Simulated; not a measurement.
# How long does r²SCAN take for CH2FGaSe?

CH2FGaSe (SMILES C=[Se]=[Ga][F]) has 6 atoms, and is taken here as neutral and with spin multiplicity 3, which need not be its ground state. A run at the r²SCAN-D4/def2-SVP level (102 basis functions) finished in 4.8 s, on 2 threads of an Arm Neoverse V1. Every run below took under a minute.

Neighbour distances: Ga–Se 2.77 Å, C–Se 1.83 Å, Ga–F 1.80 Å, C–H 1.07 to 1.08 Å. Single points, computed with an electronic-structure code. Settings: unrestricted. Each one ran with 2 threads of an Arm Neoverse V1.
- r²SCAN-D4 (def2-SVP, 102 functions; no search from other starts): 4.8 s; energy −4464.81326 hartree
- HF (STO-3G, 48 functions): 12 s; energy −4411.08455 hartree

No cost ratio is given, since the runs differ in settings. ⟨S²⟩ of the unrestricted determinant reaches 2.22, against 2.00 for a pure spin state.

The r²SCAN-D4/def2-SVP run was launched with `dft run input.yaml --threads 2 --pin off --max-ram 4350MiB --events-out events.jsonl --progress --plain --runs-dir runs`.

Each time is the wall time of a single run on a shared host, where other jobs can slow it. The program was a development build of December 2026, and later builds may differ in speed. Unless noted, its times include a search for a lower state from other starts. Results belong to these settings; their convergence is not shown here.
